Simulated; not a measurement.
# Al48N47S at 3 levels of theory: results, times and hardware

The system is a supercell of composition Al48N47S with a charge of −1 per cell. A run at the HSE06 level (96 atoms, 1×1×1 shifted k mesh) needed 13 s, on one NVIDIA H100 GPU and 4 threads of an AMD EPYC 7R13 (Zen 3), building on an earlier run. Every run below took under a minute.

Cell: 96 atoms, edges of 10.843, 10.843 and 10.036 Å, angles of 90°, 90° and 120°, 10.65 Å³ per atom. Single points with forces, computed with an electronic-structure code. Settings: no spin polarisation. Each run used one NVIDIA H100 GPU and 4 threads of an AMD EPYC 7R13 (Zen 3).
- PBE (plane waves to 420 eV with PAW; 2×2×2 shifted mesh; started from an earlier run; also populations and analysis of states): 6.0 s; gap 0.64 eV, largest force 0.082 eV/Å
- r²SCAN (plane waves to 500 eV with PAW; 1×1×1 shifted mesh): 3.1 s; gap 1.33 eV, largest force 0.143 eV/Å
- HSE06 (plane waves to 420 eV with PAW; 1×1×1 shifted mesh; started from an earlier run; also populations and analysis of states): 13 s; gap 1.78 eV, largest force 0.157 eV/Å

No ratio to PBE is drawn for r²SCAN or HSE06, since the runs differ in settings.

Each time is the wall time of a single run on a host shared with other jobs, which makes it rough. Other jobs may have used the GPU too. The times of the program are those of a development build of December 2026. Gaps lie between the cell's highest filled and lowest empty level on the k mesh. Results belong to these settings; their convergence is not shown here.
